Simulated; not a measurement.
# Timings for BGe2: PBE, CCSD and more

BGe2 has 3 atoms, and is taken here as neutral and with spin multiplicity 6, which need not be its ground state. A run at the CCSD/cc-pVDZ level (68 basis functions) took 13 s, on 1 thread of an Intel Xeon Platinum 8488C (Sapphire Rapids). Every run below took under a minute.

Neighbour distances: B–Ge 2.03 Å. Single points, run with an electronic-structure code. Settings: unrestricted.

| Method | Basis | Energy (hartree) | Correlation energy (hartree) | Wall time | Hardware | Notes |
| --- | --- | --- | --- | --- | --- | --- |
| PBE | cc-pVTZ (116 functions) | −4178.08978 | – | 2.9 s | 1 × NVIDIA H100 + 2 threads, AMD EPYC 7R13 (Zen 3) |  |
| B97M-V | cc-pVTZ (116 functions) | −4177.97499 | – | 3.3 s | 1 × NVIDIA H100 + 2 threads, AMD EPYC 7R13 (Zen 3) |  |
| r²SCAN | cc-pVTZ (116 functions) | −4178.71821 | – | 3.9 s | 1 × NVIDIA H100 + 2 threads, AMD EPYC 7R13 (Zen 3) | also forces |
| HF | cc-pVTZ (116 functions) | −4175.35221 | – | 18 s | 1 thread, AMD EPYC 7R13 (Zen 3) |  |
| B3LYP | cc-pVTZ (116 functions) | −4178.84073 | – | 3.1 s | 1 × NVIDIA H100 + 2 threads, AMD EPYC 7R13 (Zen 3) |  |
| PBE0 | cc-pVTZ (116 functions) | −4178.19133 | – | 4.0 s | 1 × NVIDIA H100 + 2 threads, AMD EPYC 7R13 (Zen 3) | also forces |
| ωB97M-V | cc-pVTZ (116 functions) | −4178.50142 | – | 7.5 s | 1 × NVIDIA H100 + 2 threads, AMD EPYC 7R13 (Zen 3) | also forces |
| B2PLYP | cc-pVTZ (116 functions) | −4177.89598 | – | 7.0 s | 1 × NVIDIA H100 + 2 threads, AMD EPYC 7R13 (Zen 3) | 29 frozen orbitals |
| RPA@PBE | cc-pVTZ (116 functions) | −4175.73510 | −0.43290 | 3.9 s | 1 × NVIDIA H100 + 2 threads, AMD EPYC 7R13 (Zen 3) | 29 frozen orbitals |
| CCSD | cc-pVDZ (68 functions) | −4175.41728 | −0.20791 | 13 s | 1 thread, Intel Xeon Platinum 8488C (Sapphire Rapids) | 29 frozen orbitals |

No ratio to PBE/cc-pVTZ is drawn for the higher levels, because of different hardware or settings or searches for a lower state. The T1 diagnostic reaches 0.074, so coupled cluster is less dependable here than usual.

The CCSD/cc-pVDZ run was launched with `dft run in.yaml --threads 1 --pin off --events-out ev --progress --plain --max-ram 2393MiB`.

Each time is the wall time of a single run on a host shared with other jobs, which makes it rough. Other jobs may have used the GPU too. The times of the program are those of a development build of December 2026. Unless noted, its times include a search for a lower state from other starts. The results hold for the settings shown, and need not be converged.
